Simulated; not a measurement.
# Timings for C6H6GeO: r²SCAN, CCSD(T) and more

C6H6GeO (SMILES C#CC1=CC=[CH][GeH2][O]1) has 14 atoms, and is taken here as neutral and with spin multiplicity 1. A run at the CCSD(T)/def2-SVP level (160 basis functions) needed 56 s, on 4 threads of an Arm Neoverse V2.

Neighbour distances include: Ge–O 1.84 Å, Ge–C 1.92 Å, C–O 1.34 Å, C–C 1.21 to 1.45 Å. Single points, run with an electronic-structure code. Hardware for each run: 4 threads of an Arm Neoverse V2.
- MP2 (def2-TZVPP, 349 functions; 16 frozen orbitals): 13 s; energy −2382.37196 hartree, correlation energy −1.41050 hartree
- CCSD(T) (def2-SVP, 160 functions; 16 frozen orbitals): 56 s; energy −2381.61299 hartree, correlation energy −1.26287 hartree

No ratio is drawn from the two times, since the runs differ in settings.

Another geometry was used too. Neighbour distances include: Ge–O 1.79 Å, Ge–C 1.93 Å, C–O 1.34 Å, C–C 1.20 to 1.43 Å. Single point, run with an electronic-structure code. Settings: def2-SVP (160 functions); no search from other starts. r²SCAN-D4 took 2.3 s on 4 threads of an Arm Neoverse V2. Result: energy −2383.71556 hartree.

The CCSD(T)/def2-SVP run was launched with `dft run input.yaml --threads 4 --pin off --max-ram 7830MiB --events-out events.jsonl --progress --plain --runs-dir runs`.

Each time is the wall time of a single run on a host shared with other jobs, which makes it rough. The times of the program are those of a development build of December 2026. Unless noted, its times include a search for a lower state from other starts. The results hold for the settings shown, and need not be converged.
